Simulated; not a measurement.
# Timings for MgTi2N3: PBE and r²SCAN

The system is a crystal of composition MgTi2N3. A run at the r²SCAN level (6 atoms, 12×12×12 k mesh) needed 52 s, on 1 thread of an AMD EPYC 7R43 (Zen 3). Every run below took under five minutes.

Cell: 6 atoms, space group Immm, edges of 5.245 Å, angles of 146.7°, 132.3° and 59.5°, 9.70 Å³ per atom. Single points with forces and stress, run with an electronic-structure code. Settings: a 12×12×12 k mesh; no spin polarisation. Each run used 1 thread of an AMD EPYC 7R43 (Zen 3).
- PBE (plane waves to 420 eV with PAW; also bands on a path, DOS, Bader charges, populations and fields on a grid): 2.1 min; no gap, pressure 0.0 GPa, largest force 0.000 eV/Å
- r²SCAN (plane waves to 500 eV with PAW): 52 s; no gap, pressure −3.5 GPa, largest force 0.036 eV/Å

No cost ratio is given, since the runs differ in settings.

The r²SCAN run was launched with `dft run input.yaml --threads 1 --pin off --max-ram 2560MiB --backend cpu --events-out ev --progress --plain --runs-dir out`.

Times are wall-clock times, each measured once on a host shared with other jobs, which makes it rough. The program was a development build of December 2026, and later builds may differ in speed. The results hold for the settings shown, and need not be converged.
